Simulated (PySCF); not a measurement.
# C9H12S: results and run times by method

C9H12S (SMILES CC(C)Sc1ccccc1) has 22 atoms, and is taken here as neutral and with spin multiplicity 1. A TDDFT calculation at the B3LYP/def2-SVPD level (303 basis functions) needed 78 s in PySCF, on 1 thread of an Arm Neoverse V1. Every run below took under five minutes.

Neighbour distances: C–S 1.78 to 1.84 Å, C–C 1.39 to 1.52 Å, C–H 1.09 to 1.10 Å. TDDFT calculation with polarisability, run with PySCF 2.14.0 (with in-house routines). Settings: def2-SVPD (303 functions); density fitting. B3LYP (6 singlets) took 78 s on 1 thread of an Arm Neoverse V1. Result: lowest singlet excitation 4.30 eV, HOMO–LUMO gap 5.32 eV.

The geometry is the same as above. Single point, run with PySCF 2.14.0 (with in-house routines). Settings: ma-def2-SVP (244 functions); density fitting. ωB97X-D3(BJ) took 26 s on 1 thread of an Arm Neoverse V1. Result: energy −748.22023 hartree, HOMO–LUMO gap 10.15 eV, dipole 1.97 D.

Times are wall-clock times, each measured once on a host shared with other jobs, which makes it rough. The results hold for the settings shown, and need not be converged.
